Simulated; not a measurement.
CH4ClOSn: results and run times by method

CH4ClOSn (SMILES [CH3][Sn]([OH])[Cl]) has 8 atoms, and is taken here as neutral and with spin multiplicity 2. A run at the CCSD(T)/def2-TZVPP level (210 basis functions) needed 6.0 min, on 4 threads of an Arm Neoverse V2. Every run below took under ten minutes.

Neighbour distances include: Sn–Cl 2.37 Å, Sn–O 1.97 Å, Sn–C 2.17 Å, O–H 0.96 Å. Single points, run with an electronic-structure code. Settings: unrestricted; core potential. Each run used 4 threads of an Arm Neoverse V2.

Method     Basis                       Energy (hartree)  Correlation energy (hartree)  Dipole (D)  Wall time  Notes
LDA        def2-TZVPP (210 functions)  −787.60340        –                             –           1.3 s
BLYP-D4    def2-TZVPP (210 functions)  −790.27973        –                             –           2.3 s
B97M-V     def2-TZVPP (210 functions)  −790.21127        –                             –           10 s
r²SCAN-D4  def2-TZVPP (210 functions)  −790.34742        –                             2.11        5.5 s      also forces
HSE06-D4   def2-TZVPP (210 functions)  −790.06712        –                             –           4.2 s
PBE0-D4    def2-TZVPP (210 functions)  −790.08236        –                             –           3.8 s
ωB97X-V    def2-TZVPP (210 functions)  −790.22447        –                             –           9.0 s
B2PLYP     def2-TZVPP (210 functions)  −789.92766        –                             –           6.0 s      11 frozen orbitals
MP2        def2-QZVPP (386 functions)  −789.22980        −1.17880                      –           18 s       11 frozen orbitals
RPA@PBE    def2-TZVPP (210 functions)  −789.38532        −1.41829                      –           6.5 s      11 frozen orbitals
CCSD(T)    def2-TZVPP (210 functions)  −789.00358        −0.97375                      –           6.0 min    11 frozen orbitals

No ratio to LDA/def2-TZVPP is drawn for the higher levels, because of different settings or searches for a lower state.

The CCSD(T)/def2-TZVPP run was launched with:
    dft run in.yaml --threads 4 --pin off --events-out ev --progress --plain --max-ram 10444MiB

Times are wall-clock times, each measured once on a shared host, where other jobs can slow it. The times of the program are those of a development build of December 2026. Unless noted, its times include a search for a lower state from other starts. The results hold for the settings shown, and need not be converged.
